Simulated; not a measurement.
How long does r²SCAN take for CH5F2Si2?

CH5F2Si2 (SMILES C[Si+](F)[SiH2]F) has 10 atoms, and is taken here with a charge of +1 and with spin multiplicity 1. A run at the r²SCAN-D4/def2-SVP level (103 basis functions) finished in 2.0 s, on 2 threads of an Intel Xeon Platinum 8375C (Ice Lake). Every run below took under ten seconds.

Neighbour distances include: Si–Si 2.37 Å, Si–F 1.60 Å, Si–C 1.88 Å, Si–H 1.46 Å. Single points, computed with an electronic-structure code. Hardware for each run: 2 threads of an Intel Xeon Platinum 8375C (Ice Lake).

Method     Basis                     Energy (hartree)  HOMO–LUMO gap (eV)  Wall time  Notes
r²SCAN-D4  def2-SVP (103 functions)  −819.04816        4.07                2.0 s      no search from other starts
HF         STO-3G (38 functions)     −807.46002        –                   0.32 s

No ratio is drawn from the two times, since the runs differ in settings.

The r²SCAN-D4/def2-SVP run was launched with:
    dft run input.yaml --threads 2 --pin off --max-ram 4350MiB --events-out events.jsonl --progress --plain --runs-dir runs

Each time is the wall time of a single run on a host shared with other jobs, which makes it rough. The times of the program are those of a development build of December 2026. Unless noted, its times include a search for a lower state from other starts. The results hold for the settings shown, and need not be converged.
